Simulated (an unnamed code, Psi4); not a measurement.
Timings for SiCl3F: PBE, CCSD(T) and more

SiCl3F (SMILES F[Si](Cl)(Cl)Cl) has 5 atoms, and is taken here as neutral and with spin multiplicity 3, which need not be its ground state. A run at the CCSD(T)/cc-pVDZ level (86 basis functions) took 2.3 min in the unnamed code, on 1 thread of an Arm Neoverse V2.

Neighbour distances: Si–Cl 2.01 Å, Si–F 1.57 Å. Single points, run with the unnamed code. Settings: cc-pVDZ (86 functions); unrestricted. Each run used 1 thread of an Arm Neoverse V2.

Method    Energy (hartree)  Correlation energy (hartree)  Wall time  Notes
BLYP      −1769.86751       –                             22 s
PBE       −1769.08979       –                             23 s
r²SCAN    −1769.73207       –                             78 s
HF        −1766.78538       –                             44 s
B3LYP     −1769.93460       –                             36 s
HSE06     −1769.17998       –                             36 s
PBE0      −1769.21161       –                             32 s
PBE-QIDH  −1768.75079       –                             47 s       21 frozen orbitals
MP2       −1767.44635       −0.66097                      64 s       21 frozen orbitals
RPA@PBE   −1767.81328       −1.10441                      38 s       21 frozen orbitals
CCSD(T)   −1767.51107       −0.72568                      2.3 min    21 frozen orbitals

No ratio to PBE is drawn for the higher levels, because of different settings or searches for a lower state. MP2 gives 91 % of the correlation energy of CCSD(T).

The geometry is the same as above. Single points, computed with Psi4 1.11. Settings: unrestricted.

Method      Basis                   Energy (hartree)  Correlation energy (hartree)  Dipole (D)  Notes
B3LYP       6-31G* (86 functions)   −1769.84978       –                             0.40
DSD-PBEP86  cc-pVDZ (86 functions)  −1768.39003       –                             –           21 frozen orbitals; density fitting for correlation
CCSD(T)     cc-pVDZ (86 functions)  −1767.51518       −0.75666                      –           21 frozen orbitals

No ratio to B3LYP/6-31G* is drawn for DSD-PBEP86/cc-pVDZ or CCSD(T)/cc-pVDZ, since the runs differ in hardware or settings.

The CCSD(T)/cc-pVDZ (unnamed code) run was launched with:
    dft run run.yaml --threads 1 --pin off --max-ram 3480MiB --events-out events.jsonl --progress --plain --runs-dir runs

Times are wall-clock times, each measured once on a shared host, where other jobs can slow it. The unnamed code was a development build of December 2026, and later builds may differ in speed. Unless noted, its times include a search for a lower state from other starts. Results belong to these settings; their convergence is not shown here.
